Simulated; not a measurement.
# The cost of calculations on CH3AlF

CH3AlF has 6 atoms, and is taken here with a charge of −1 and with spin multiplicity 1. A run at the CCSD(T)/def2-TZVPPD level (176 basis functions) took 37 s, on 2 threads of an Arm Neoverse V2. Every run below took under a minute.

Neighbour distances: Al–C 1.77 Å, Al–H 1.63 Å, F–H 0.95 Å, C–H 1.09 Å. No bond of normal length joins CH2Al and HF, which come within 1.44 Å. Single points, computed with an electronic-structure code. Settings: def2-TZVPPD (176 functions). Each run used 2 threads of an Arm Neoverse V2.
- PBE-D4: 1.2 s; energy −381.88115 hartree
- r²SCAN-D4: 2.5 s; energy −382.06263 hartree
- B3LYP-D4: 1.9 s; energy −382.19365 hartree
- PBE0-D4: 1.6 s; energy −381.89264 hartree, HOMO–LUMO gap 2.74 eV
- ωB97M-V: 6.5 s; energy −382.08028 hartree
- CCSD(T) (7 frozen orbitals): 37 s; energy −381.49569 hartree, correlation energy −0.60394 hartree

On like hardware and at like settings, r²SCAN-D4 took about 2.1 times as long as PBE-D4, ωB97M-V about 5.4 times and CCSD(T) about 30 times. The T1 diagnostic reaches 0.046, so coupled cluster is less dependable here than usual.

The CCSD(T) run was launched with `dft run in.yaml --threads 2 --pin off --events-out ev --progress --plain --max-ram 4352MiB`.

Times are wall-clock times, each measured once on a shared host, where other jobs can slow it. The program was a development build of December 2026, and later builds may differ in speed. Unless noted, its times include a search for a lower state from other starts. Results belong to these settings; their convergence is not shown here.
